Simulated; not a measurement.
# C4H10O2Sn at 3 levels of theory: results, times and hardware

C4H10O2Sn has 17 atoms, and is taken here with a charge of −1 and with spin multiplicity 2. A run at the PBE0-D4/def2-TZVPD level (374 basis functions) needed 28 s, on one NVIDIA H100 GPU and 2 threads of an AMD EPYC 7R13 (Zen 3). Every run below took under a minute.

Neighbour distances include: Sn–O 2.13 Å, Sn–C 2.16 to 2.17 Å, C–O 1.24 to 1.32 Å, C–C 1.51 Å. Single points, run with an electronic-structure code. Settings: def2-TZVPD (374 functions); unrestricted; no search from other starts; core potential. Hardware for each run: one NVIDIA H100 GPU and 2 threads of an AMD EPYC 7R13 (Zen 3).
- LDA (started from an earlier run): 23 s; energy −520.44080 hartree
- PBE-D4 (started from an earlier run): 26 s; energy −522.97942 hartree
- PBE0-D4: 28 s; energy −522.99812 hartree

No ratio to PBE-D4 is drawn for PBE0-D4, since the runs differ in settings. The highest filled level lies above zero in at least one run, where the extra charge is then held only by the finite basis.

The PBE0-D4 run was launched with `dft run in.yaml --threads 2 --pin off --events-out ev --progress --plain --max-ram 32768MiB --backend cuda --devices 0, --max-vram 18GiB`.

Times are wall-clock times, each measured once on a host shared with other jobs, which makes it rough. Other jobs may have used the GPU too. The times of the program are those of a development build of December 2026. The results hold for the settings shown, and need not be converged.
